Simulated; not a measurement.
# The cost of calculations on C2H13NO4SiZr

C2H13NO4SiZr has 22 atoms, and is taken here as neutral and with spin multiplicity 1. A run at the CCSD(T)/def2-TZVPP level took 58 s, on one NVIDIA H100 GPU and 4 threads of an AMD EPYC 7R13 (Zen 3). Every run below took under a minute.

Neighbour distances include: Zr–Si 3.09 Å, Zr–O 1.92 to 2.10 Å, Si–O 1.79 Å, Si–N 1.92 Å. The geometry comes from a search for a transition state. Single points, computed with an electronic-structure code. Settings: def2-TZVPP; core potential. Hardware for each run: one NVIDIA H100 GPU and 4 threads of an AMD EPYC 7R13 (Zen 3).

| Method | Energy (hartree) | Dipole (D) | Wall time | Notes |
| --- | --- | --- | --- | --- |
| PBE-D4 | −776.06224 | 1.30 | 5.1 s | also forces |
| r²SCAN-D4 | −776.46185 | 1.28 | 5.0 s | also forces |
| B3LYP-D4 | −776.76184 | 1.22 | 4.5 s | also forces |
| PBE0-D4 | −776.07371 | 1.21 | 3.1 s | also forces |
| ωB97M-V | −776.41044 | 1.29 | 7.2 s | also forces |
| B2PLYP | −776.16286 | – | 5.0 s |  |
| MP2 | −775.15869 | – | 4.3 s |  |
| CCSD(T) | −775.28619 | – | 58 s |  |

No ratio to PBE-D4 is drawn for the higher levels, because of different settings or a GPU on a shared host.

Each time is the wall time of a single run on a shared host, where other jobs can slow it. Other jobs may have used the GPU too. The program was a development build of December 2026, and later builds may differ in speed. Unless noted, its times include a search for a lower state from other starts. The results hold for the settings shown, and need not be converged.
